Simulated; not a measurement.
# How long does r²SCAN take for C3H8S2Si2?

C3H8S2Si2 (SMILES C[SiH2]S[SiH]1C=CS1) has 15 atoms, and is taken here as neutral and with spin multiplicity 1. A run at the r²SCAN-D4/def2-SVP level (154 basis functions) finished in 2.4 s, on 4 threads of an Arm Neoverse V1. Every run below took under ten seconds.

Neighbour distances include: Si–S 2.12 to 2.23 Å, C–S 1.75 Å, Si–C 1.87 to 1.89 Å, C–C 1.34 Å. Single points, computed with an electronic-structure code. Each one ran with 4 threads of an Arm Neoverse V1.
- r²SCAN-D4 (def2-SVP, 154 functions; no search from other starts): 2.4 s; energy −1493.85903 hartree
- HF (STO-3G, 59 functions): 0.26 s; energy −1474.47475 hartree

No cost ratio is given, since the runs differ in settings.

The r²SCAN-D4/def2-SVP run was launched with `dft run input.yaml --threads 4 --pin off --max-ram 7830MiB --events-out events.jsonl --progress --plain --runs-dir runs`.

Each time is the wall time of a single run on a shared host, where other jobs can slow it. The program was a development build of December 2026, and later builds may differ in speed. Unless noted, its times include a search for a lower state from other starts. Results belong to these settings; their convergence is not shown here.
